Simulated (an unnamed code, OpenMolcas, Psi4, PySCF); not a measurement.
What PBE and CCSD(T) cost for CH2N2

CH2N2 (SMILES N=C=N) has 5 atoms, and is taken here as neutral and with spin multiplicity 1. A run at the CCSD(T)/def2-TZVP level (105 basis functions) finished in 17 s in the unnamed code, on 1 thread of an Arm Neoverse V2.

Neighbour distances: C–N 1.22 Å, N–H 1.01 Å. Single points, computed with the unnamed code.

Method    Basis                      Energy (hartree)  Correlation energy (hartree)  HOMO–LUMO gap (eV)  Wall time  Hardware                   Notes
BLYP      def2-TZVP (105 functions)  −148.81566        –                             6.48                3.6 s      1 thread, Arm Neoverse V2
PBE       def2-TZVP (105 functions)  −148.67698        –                             6.55                3.6 s      1 thread, Arm Neoverse V2
r²SCAN    def2-TZVP (105 functions)  −148.76584        –                             7.19                6.3 s      1 thread, Arm Neoverse V2
HF        def2-TZVP (105 functions)  −147.96209        –                             15.00               1.9 s      1 thread, Arm Neoverse V2
B3LYP     def2-TZVP (105 functions)  −148.85029        –                             8.39                4.2 s      1 thread, Arm Neoverse V2
HSE06     def2-TZVP (105 functions)  −148.66551        –                             8.18                4.2 s      1 thread, Arm Neoverse V2
ωB97M-V   def2-TZVP (105 functions)  −148.79451        –                             12.84               22 s       1 thread, Arm Neoverse V2
PBE-QIDH  def2-TZVP (105 functions)  −148.64179        –                             –                   5.7 s      1 thread, Arm Neoverse V2  3 frozen orbitals
MP2       def2-TZVP (105 functions)  −148.50687        −0.54479                      –                   2.1 s      1 thread, Arm Neoverse V2  3 frozen orbitals
RPA@PBE   def2-TZVP (105 functions)  −148.77311        −0.84441                      –                   6.9 s      1 thread, Arm Neoverse V2  3 frozen orbitals
CCSD(T)   def2-TZVP (105 functions)  −148.54092        −0.57884                      –                   17 s       1 thread, Arm Neoverse V2  3 frozen orbitals
CCSDT     STO-3G (17 functions)      −146.16281        −0.22013                      –                   0.36 s     1 thread, Arm Neoverse V1  3 frozen orbitals
CCSDT(Q)  STO-3G (17 functions)      −146.16329        −0.22061                      –                   0.42 s     1 thread, Arm Neoverse V1  3 frozen orbitals
CCSDTQ    STO-3G (17 functions)      −146.16327        −0.22058                      –                   8.7 s      1 thread, Arm Neoverse V1  3 frozen orbitals
full CI   STO-3G (17 functions)      −146.16328        –                             –                   55 s       1 thread, Arm Neoverse V1  3 frozen orbitals

With matching settings and hardware, PBE-QIDH/def2-TZVP took about 1.6 times as long as PBE/def2-TZVP, MP2/def2-TZVP about 0.58 times and RPA@PBE/def2-TZVP about 1.9 times. A ratio under one can come from fewer iterations or a quieter host. No ratio to PBE/def2-TZVP is drawn for some of the others, since the runs differ in hardware or settings. MP2/def2-TZVP gives 94 % of the correlation energy of CCSD(T)/def2-TZVP.

The geometry is the same as above. Single points, run with Psi4 1.11. Settings: def2-TZVP (105 functions).

Method   Energy (hartree)  Correlation energy (hartree)  HOMO–LUMO gap (eV)  Dipole (D)  Hardware                                       Notes
PBE      −148.67698        –                             6.55                1.99        1 thread, Intel Xeon 6975P-C (Granite Rapids)  also forces
r²SCAN   −148.76584        –                             7.19                2.04        1 thread, AMD EPYC 9R45 (Zen 5)
HF       −147.96209        –                             15.00               2.27        1 thread, Intel Xeon 6975P-C (Granite Rapids)  also forces
ωB97M-V  −148.79451        –                             12.84               2.11        1 thread, AMD EPYC 7R43 (Zen 3)
B2PLYP   −148.73021        –                             –                   –           1 thread, AMD EPYC 7R43 (Zen 3)                3 frozen orbitals; density fitting for correlation
MP2      −148.50687        −0.54479                      –                   –           1 thread, Intel Xeon 6975P-C (Granite Rapids)  3 frozen orbitals
MP3      −148.50940        −0.54731                      –                   –           1 thread, Intel Xeon 6975P-C (Granite Rapids)  3 frozen orbitals
CCSD(T)  −148.54092        −0.57884                      –                   –           1 thread, Intel Xeon 6975P-C (Granite Rapids)  3 frozen orbitals

MP2 gives 94 % of the correlation energy of CCSD(T).

The geometry is the same as above. Single points, computed with PySCF 2.14.0. Settings: def2-TZVP (105 functions). Each one ran with 1 thread of an Arm Neoverse V2.

Method   Energy (hartree)  Correlation energy (hartree)  HOMO–LUMO gap (eV)  Dipole (D)  Notes
PBE      −148.67698        –                             6.55                1.99
r²SCAN   −148.76584        –                             7.19                2.04
PBE0     −148.67283        –                             8.96                2.08
B2PLYP   −148.73022        –                             –                   –           3 frozen orbitals
CCSD(T)  −148.54092        −0.57884                      –                   –           3 frozen orbitals

The geometry is the same as above. Single points, computed with OpenMolcas 26.06. Settings: def2-TZVP (105 functions). Hardware for each run: 1 thread of an Arm Neoverse V1.

Method   Energy (hartree)  Correlation energy (hartree)  HOMO–LUMO gap (eV)  Dipole (D)  Notes
PBE      −148.67698        –                             6.55                1.99        also forces
r²SCAN   −148.76583        –                             7.19                2.04        also forces
HF       −147.96209        –                             15.00               2.27        also forces
B3LYP    −148.85029        –                             8.39                2.07        also forces
B2PLYP   −148.73022        –                             –                   –           3 frozen orbitals
MP2      −148.50687        −0.54479                      –                   –           3 frozen orbitals
CCSD(T)  −148.54092        −0.57884                      –                   –           3 frozen orbitals; Cholesky decomposition

The CCSD(T)/def2-TZVP (unnamed code) run was launched with:
    dft run job.yaml --threads 1 --pin off --max-ram 3480MiB --events-out events.jsonl --progress --plain --runs-dir runs

Times are wall-clock times, each measured once on a shared host, where other jobs can slow it. The unnamed code was a development build of December 2026, and later builds may differ in speed. Unless noted, its times include a search for a lower state from other starts. Results belong to these settings; their convergence is not shown here.
